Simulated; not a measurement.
# CBZn: results and run times by method

CBZn (SMILES [C+]#[B-][Zn]) has 3 atoms, and is taken here as neutral and with spin multiplicity 2. A run at the CCSD(T)/def2-TZVP level (110 basis functions) needed 57 s, on 1 thread of an Intel Xeon 6975P-C (Granite Rapids).

Neighbour distances: Zn–B 2.02 Å, B–C 1.42 Å. Single points, computed with an electronic-structure code. Settings: unrestricted. Each one ran with 1 thread of an Intel Xeon 6975P-C (Granite Rapids).
- PBE0 (def2-TZVPD, 125 functions; also forces): 59 s; energy −1841.77584 hartree, dipole 4.43 D
- CCSD(T) (def2-TZVP, 110 functions; 7 frozen orbitals): 57 s; energy −1840.96160 hartree, correlation energy −0.79147 hartree

No ratio is drawn from the two times, since the runs differ in settings. ⟨S²⟩ of the unrestricted determinant reaches 2.14, against 0.75 for a pure spin state. The T1 diagnostic reaches 0.054, so coupled cluster is less dependable here than usual.

Another geometry was used too. Neighbour distances: Zn–B 1.96 Å, B–C 1.32 Å. Single point, computed with an electronic-structure code. Settings: def2-SVP (59 functions); unrestricted; no search from other starts. r²SCAN-D4 took 2.1 s on 1 thread of an Intel Xeon 6975P-C (Granite Rapids). Result: energy −1841.72287 hartree.

⟨S²⟩ of the unrestricted determinant reaches 1.30, against 0.75 for a pure spin state.

The CCSD(T)/def2-TZVP run was launched with `dft run input.yaml --threads 1 --pin off --max-ram 2610MiB --events-out events.jsonl --progress --plain --runs-dir runs`.

Each time is the wall time of a single run on a shared host, where other jobs can slow it. The times of the program are those of a development build of December 2026. Unless noted, its times include a search for a lower state from other starts. The results hold for the settings shown, and need not be converged.
